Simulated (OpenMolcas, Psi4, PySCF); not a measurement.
How long does CCSD(T) take for CCl2F?

CCl2F (SMILES F[C](Cl)Cl) has 4 atoms, and is taken here as neutral and with spin multiplicity 2. A run at the CCSD(T)/pcseg-1 level (64 basis functions) finished in Psi4, on 1 thread of an Intel Xeon 6975P-C (Granite Rapids).

Neighbour distances: C–Cl 1.71 Å, C–F 1.32 Å. Single points, run with PySCF 2.14.0. Settings: unrestricted.

Method   Basis                   Energy (hartree)  Correlation energy (hartree)  Dipole (D)  Wall time  Hardware                                        Notes
PBE      STO-3G (28 functions)   −1045.78680       –                             1.18        5.4 s      1 thread, Intel Xeon Platinum 8375C (Ice Lake)
SVWN5    STO-3G (28 functions)   −1042.28778       –                             1.19        2.8 s      1 thread, Intel Xeon Platinum 8375C (Ice Lake)
r²SCAN   STO-3G (28 functions)   −1046.28061       –                             1.09        8.4 s      1 thread, Intel Xeon Platinum 8375C (Ice Lake)
HF       pcseg-0 (44 functions)  −1054.63487       –                             0.59        1.3 s      1 thread, Arm Neoverse V1                       also forces
B3LYP    STO-3G (28 functions)   −1046.30665       –                             1.04        6.6 s      1 thread, Intel Xeon Platinum 8375C (Ice Lake)
M06-2X   STO-3G (28 functions)   −1046.37267       –                             1.00        8.7 s      1 thread, Intel Xeon Platinum 8375C (Ice Lake)
PBE0     STO-3G (28 functions)   −1045.94975       –                             1.05        5.7 s      1 thread, Intel Xeon Platinum 8375C (Ice Lake)
B2PLYP   STO-3G (28 functions)   −1045.83591       –                             –           6.0 s      1 thread, Intel Xeon Platinum 8375C (Ice Lake)  12 frozen orbitals
MP2      STO-3G (28 functions)   −1044.61121       −0.07499                      –           0.70 s     1 thread, Intel Xeon Platinum 8375C (Ice Lake)  12 frozen orbitals
CISD     STO-3G (28 functions)   −1044.62780       −0.09158                      –           0.66 s     1 thread, Intel Xeon Platinum 8375C (Ice Lake)  12 frozen orbitals
CCSD(T)  STO-3G (28 functions)   −1044.63350       −0.09728                      –           0.76 s     1 thread, Intel Xeon Platinum 8375C (Ice Lake)  12 frozen orbitals
CCSDT    STO-3G (28 functions)   −1044.63438       −0.09816                      –           3.6 s      1 thread, Intel Xeon Platinum 8375C (Ice Lake)  12 frozen orbitals

With matching settings and hardware, PBE0/STO-3G took about 1.1 times as long as PBE/STO-3G, B2PLYP/STO-3G about 1.1 times and CCSDT/STO-3G about 0.67 times. A ratio under one can come from fewer iterations or a quieter host. No ratio to PBE/STO-3G is drawn for MP2/STO-3G, CISD/STO-3G or CCSD(T)/STO-3G, because of a very short run. CCSDT/STO-3G lies 0.88 millihartree below CCSD(T)/STO-3G.

The geometry is the same as above. Single points, run with Psi4 1.11.

Method   Basis                        Energy (hartree)  Correlation energy (hartree)  Dipole (D)  Hardware                                               Notes
PBE0     def2-SVP (64 functions)      −1057.44060       –                             0.43        1 thread, Intel Xeon Platinum 8488C (Sapphire Rapids)  unrestricted; also forces
MP2      cc-pVDZ-F12 (138 functions)  −1057.00266       −0.67789                      –           1 thread, Intel Xeon Platinum 8488C (Sapphire Rapids)  12 frozen orbitals; restricted open-shell; density fitting; density fitting for correlation
CCSD(T)  pcseg-1 (64 functions)       −1056.72459       −0.59902                      –           1 thread, Intel Xeon 6975P-C (Granite Rapids)          12 frozen orbitals; unrestricted

No ratio to PBE0/def2-SVP is drawn for MP2/cc-pVDZ-F12 or CCSD(T)/pcseg-1, since the runs differ in hardware or settings.

The geometry is the same as above. Single points, computed with OpenMolcas 26.06. Each run used 1 thread of an Arm Neoverse V1.

Method   Basis                     Energy (hartree)  Dipole (D)  Notes
PBE      def2-SVPD (97 functions)  −1057.39572       0.37        unrestricted; also forces
HF       def2-SVP (64 functions)   −1055.83463       0.59        unrestricted; also forces
PBE0     def2-SVP (64 functions)   −1057.44060       0.43        unrestricted; also forces
CCSD(T)  pcseg-1 (64 functions)    −1056.72459       –           12 frozen orbitals; restricted open-shell

The CCSD(T)/pcseg-1 (Psi4) run was launched with:
    python run_ase.py

Times are wall-clock times, each measured once on a host shared with other jobs, which makes it rough. The results hold for the settings shown, and need not be converged.
